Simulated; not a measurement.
# How long does CCSD(T) take for GeSiH2O?

GeSiH2O (SMILES [SiH2][O+]=[Ge]) has 5 atoms, and is taken here with a charge of +1 and with spin multiplicity 2. A run at the CCSD(T)/def2-SVP level (74 basis functions) took 9.6 s, on 1 thread of an Intel Xeon 6975P-C (Granite Rapids). Every run below took under a minute.

Neighbour distances: Ge–O 1.83 Å, Si–O 1.61 Å, Si–H 1.47 Å. Single points, run with an electronic-structure code. Settings: unrestricted. Each one ran with 1 thread of an Intel Xeon 6975P-C (Granite Rapids).
- PBE0 (def2-TZVPD, 155 functions; also forces): 9.9 s; energy −2442.22060 hartree
- MP2 (def2-TZVPP, 149 functions; 15 frozen orbitals): 19 s; energy −2440.66555 hartree, correlation energy −0.53029 hartree
- CCSD(T) (def2-SVP, 74 functions; 15 frozen orbitals): 9.6 s; energy −2440.15057 hartree, correlation energy −0.48300 hartree

No ratio to PBE0/def2-TZVPD is drawn for MP2/def2-TZVPP or CCSD(T)/def2-SVP, since the runs differ in settings.

Another geometry was used too. Neighbour distances: Ge–O 1.76 Å, Si–O 1.61 Å, Si–H 1.45 Å. Single point, computed with an electronic-structure code. Settings: def2-SVP (74 functions); unrestricted; no search from other starts. r²SCAN-D4 took 1.7 s on 1 thread of an Intel Xeon 6975P-C (Granite Rapids). Result: energy −2442.15991 hartree.

The CCSD(T)/def2-SVP run was launched with `dft run input.yaml --threads 1 --pin off --max-ram 2610MiB --events-out events.jsonl --progress --plain --runs-dir runs`.

Times are wall-clock times, each measured once on a host shared with other jobs, which makes it rough. The times of the program are those of a development build of December 2026. Unless noted, its times include a search for a lower state from other starts. Results belong to these settings; their convergence is not shown here.
